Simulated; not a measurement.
# How long does r²SCAN take for C3H9KN?

C3H9KN has 14 atoms, and is taken here with a charge of +1 and with spin multiplicity 1. A run at the r²SCAN-D4/def2-SVP level (125 basis functions) needed 1.3 s, on 2 threads of an AMD EPYC 9R45 (Zen 5). Every run below took under ten seconds.

Neighbour distances include: K–N 2.71 Å, K–C 3.43 to 3.48 Å, C–N 1.46 Å, C–C 1.52 Å. Single points, computed with an electronic-structure code. Hardware for each run: 2 threads of an AMD EPYC 9R45 (Zen 5).
- r²SCAN-D4 (def2-SVP, 125 functions; no search from other starts): 1.3 s; energy −773.90985 hartree
- HF (STO-3G, 42 functions): 0.16 s; energy −764.25649 hartree

No ratio is drawn from the two times, since the runs differ in settings.

The r²SCAN-D4/def2-SVP run was launched with `dft run input.yaml --threads 2 --pin off --max-ram 4350MiB --events-out events.jsonl --progress --plain --runs-dir runs`.

Each time is the wall time of a single run on a host shared with other jobs, which makes it rough. The times of the program are those of a development build of December 2026. Unless noted, its times include a search for a lower state from other starts. Results belong to these settings; their convergence is not shown here.
